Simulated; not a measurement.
# How long does RPA@PBE take for CrS2F2?

CrS2F2 has 5 atoms, and is taken here as neutral and with spin multiplicity 1. A run at the RPA@PBE/def2-TZVP level (181 basis functions) needed 4.4 s, on 4 threads of an Arm Neoverse V1, building on an earlier run. Every run below took under ten seconds.

Neighbour distances: Cr–S 1.98 Å, Cr–F 1.69 Å. Single points, computed with an electronic-structure code. Settings: def2-TZVP (181 functions); no search from other starts; started from an earlier run. Each one ran with 4 threads of an Arm Neoverse V1.

| Method | Energy (hartree) | Correlation energy (hartree) | HOMO–LUMO gap (eV) | Dipole (D) | Wall time | Notes |
| --- | --- | --- | --- | --- | --- | --- |
| PBE-D4 | −2040.07736 | – | 1.39 | 0.93 | 2.5 s | also forces |
| B97M-V | −2040.24384 | – | 1.60 | – | 7.0 s |  |
| r²SCAN-D4 | −2040.63892 | – | 1.54 | – | 5.0 s |  |
| HF | −2037.14031 | – | 9.15 | – | 7.0 s |  |
| B3LYP-D4 | −2040.81137 | – | 2.85 | – | 3.1 s |  |
| PBE0-D4 | −2040.04867 | – | 3.24 | – | 3.2 s |  |
| ωB97X-V | −2040.36524 | – | 7.32 | – | 8.5 s |  |
| PBE-QIDH | −2039.75908 | – | – | – | 7.0 s | 17 frozen orbitals |
| RPA@PBE | −2039.25018 | −2.23836 | – | – | 4.4 s | 17 frozen orbitals |

No ratio to PBE-D4 is drawn for the higher levels, since the runs differ in settings.

The RPA@PBE run was launched with `dft run in.yaml --threads 4 --pin off --events-out ev --progress --plain --max-ram 3916MiB`.

Times are wall-clock times, each measured once on a host shared with other jobs, which makes it rough. The program was a development build of December 2026, and later builds may differ in speed. The results hold for the settings shown, and need not be converged.
